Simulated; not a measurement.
# How long does r²SCAN take for Si2NH3BrF?

Si2NH3BrF has 8 atoms, and is taken here as neutral and with spin multiplicity 1. A run at the r²SCAN-D4/def2-SVP level (111 basis functions) needed 3.6 s, on 2 threads of an Arm Neoverse N1.

Neighbour distances: Si–Br 2.22 Å, Si–F 1.61 Å, Si–N 1.61 to 1.68 Å, Si–H 1.44 Å. No bond of normal length joins Si2NHBrF, H and H, which come within 0.78 Å. Single points, computed with an electronic-structure code. Each run used 2 threads of an Arm Neoverse N1.

| Method | Basis | Energy (hartree) | Wall time | Notes |
| --- | --- | --- | --- | --- |
| r²SCAN-D4 | def2-SVP (111 functions) | −3308.88561 | 3.6 s | no search from other starts |
| HF | STO-3G (49 functions) | −3269.40959 | 0.45 s |  |

No ratio is drawn from the two times, since the runs differ in settings.

The r²SCAN-D4/def2-SVP run was launched with `dft run input.yaml --threads 2 --pin off --max-ram 4350MiB --events-out events.jsonl --progress --plain --runs-dir runs`.

Each time is the wall time of a single run on a shared host, where other jobs can slow it. The times of the program are those of a development build of December 2026. Unless noted, its times include a search for a lower state from other starts. The results hold for the settings shown, and need not be converged.
